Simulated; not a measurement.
ZrSiO4 at 6 levels of theory: results, times and hardware

ZrSiO4 has 6 atoms, and is taken here as neutral and with spin multiplicity 1. A run at the CCSD(T)/def2-TZVPP level (222 basis functions) finished in 3.5 min, on 4 threads of an Arm Neoverse V2, building on an earlier run. Every run below took under five minutes.

Neighbour distances: Zr–Si 2.73 Å, Zr–O 1.97 to 2.01 Å, Si–O 1.74 Å, O–O 1.50 Å. Single points, computed with an electronic-structure code. Settings: no search from other starts; core potential; started from an earlier run. Hardware for each run: 4 threads of an Arm Neoverse V2.

Method      Basis                       Energy (hartree)  Correlation energy (hartree)  HOMO–LUMO gap (eV)  Dipole (D)  Wall time  Notes
PBE-D4      def2-TZVP (201 functions)   −637.31288        –                             2.44                2.04        2.7 s      also forces
r²SCAN-D4   def2-TZVP (201 functions)   −637.58589        –                             2.94                –           4.5 s
HSE06-D4    def2-TZVP (201 functions)   −637.25214        –                             3.96                –           3.1 s
PBE0-D4     def2-TZVP (201 functions)   −637.27167        –                             4.75                –           3.3 s
r²SCANh-D4  def2-TZVP (201 functions)   −637.53907        –                             3.80                –           5.5 s
CCSD(T)     def2-TZVPP (222 functions)  −636.61599        −1.44908                      –                   –           3.5 min    9 frozen orbitals

No ratio to PBE-D4/def2-TZVP is drawn for the higher levels, since the runs differ in settings.

The CCSD(T)/def2-TZVPP run was launched with:
    dft run in.yaml --threads 4 --pin off --events-out ev --progress --plain --max-ram 4787MiB

Times are wall-clock times, each measured once on a shared host, where other jobs can slow it. The program was a development build of December 2026, and later builds may differ in speed. The results hold for the settings shown, and need not be converged.
